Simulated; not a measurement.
How long does r²SCAN take for C2H8CaSi?

C2H8CaSi has 12 atoms, and is taken here as neutral and with spin multiplicity 1. A run at the r²SCAN-D4/def2-SVP level (110 basis functions) needed 2.7 s, on 2 threads of an Arm Neoverse V2. Every run below took under ten seconds.

Neighbour distances include: Ca–Si 2.92 Å, Ca–C 2.30 Å, Si–C 1.85 to 1.90 Å, Ca–H 1.81 Å. Single points, computed with an electronic-structure code. Hardware for each run: 2 threads of an Arm Neoverse V2.

Method     Basis                     Energy (hartree)  Wall time  Notes
r²SCAN-D4  def2-SVP (110 functions)  −1047.70576       2.7 s      no search from other starts
HF         STO-3G (40 functions)     −1034.94302       0.16 s

No cost ratio is given, since the runs differ in settings.

The r²SCAN-D4/def2-SVP run was launched with:
    dft run input.yaml --threads 2 --pin off --max-ram 4350MiB --events-out events.jsonl --progress --plain --runs-dir runs

Each time is the wall time of a single run on a host shared with other jobs, which makes it rough. The times of the program are those of a development build of December 2026. Unless noted, its times include a search for a lower state from other starts. The results hold for the settings shown, and need not be converged.
